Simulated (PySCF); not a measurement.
# C5H14OS2Si2 at 2 levels of theory: results, times and hardware

C5H14OS2Si2 (SMILES C[Si](C)(C)O[SiH]1SCCS1) has 24 atoms, and is taken here as neutral and with spin multiplicity 1. An NMR calculation at the PBE0/pcSseg-1 level (268 basis functions) needed 3.1 min in PySCF, on 1 thread of an AMD EPYC. Every run below took under five minutes.

Neighbour distances include: Si–S 2.15 Å, Si–O 1.64 to 1.69 Å, C–S 1.83 Å, Si–C 1.87 Å. NMR calculations, computed with PySCF 2.14.0 (with in-house routines). Settings: pcSseg-1 (268 functions); density fitting. Each one ran with 1 thread of an AMD EPYC.

| Method | Mean C shielding (ppm) | Mean H shielding (ppm) | HOMO–LUMO gap (eV) | Wall time | Notes |
| --- | --- | --- | --- | --- | --- |
| PBE0 | 166.9 | 29.91 | 6.87 | 3.1 min | also field gradients |
| WP04 | 153.9 | 30.29 | 6.04 | 2.7 min |  |

No ratio is drawn from the two times, since the runs differ in settings.

Each time is the wall time of a single run on a shared host, where other jobs can slow it. Results belong to these settings; their convergence is not shown here.
